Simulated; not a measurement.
# C2H9GaN2: results and run times by method

C2H9GaN2 (SMILES [CH3][Ga]([NH2])[CH2]N) has 14 atoms, and is taken here as neutral and with spin multiplicity 1. A run at the CCSD(T)/def2-SVP level (133 basis functions) finished in 76 s, on 2 threads of an AMD EPYC (Zen 3).

Neighbour distances include: Ga–N 1.83 Å, Ga–C 1.97 to 1.99 Å, C–N 1.47 Å, N–H 1.01 to 1.02 Å. Single points, computed with an electronic-structure code. Each one ran with 2 threads of an AMD EPYC (Zen 3).

| Method | Basis | Energy (hartree) | Correlation energy (hartree) | Wall time | Notes |
| --- | --- | --- | --- | --- | --- |
| MP2 | def2-TZVPP (298 functions) | −2114.23153 | −1.02511 | 25 s | 13 frozen orbitals |
| CCSD(T) | def2-SVP (133 functions) | −2113.65899 | −0.92336 | 76 s | 13 frozen orbitals |

No cost ratio is given, since the runs differ in settings.

Another geometry was used too. Neighbour distances include: Ga–N 1.84 Å, Ga–C 2.05 to 2.10 Å, C–N 1.45 Å, N–H 1.01 to 1.02 Å. Single point, run with an electronic-structure code. Settings: def2-SVP (133 functions); no search from other starts. r²SCAN-D4 took 4.8 s on 2 threads of an AMD EPYC (Zen 3). Result: energy −2115.48245 hartree, HOMO–LUMO gap 4.10 eV.

The CCSD(T)/def2-SVP run was launched with `dft run input.yaml --threads 2 --pin off --max-ram 5220MiB --events-out events.jsonl --progress --plain --runs-dir runs`.

Times are wall-clock times, each measured once on a host shared with other jobs, which makes it rough. The times of the program are those of a development build of December 2026. Unless noted, its times include a search for a lower state from other starts. Results belong to these settings; their convergence is not shown here.
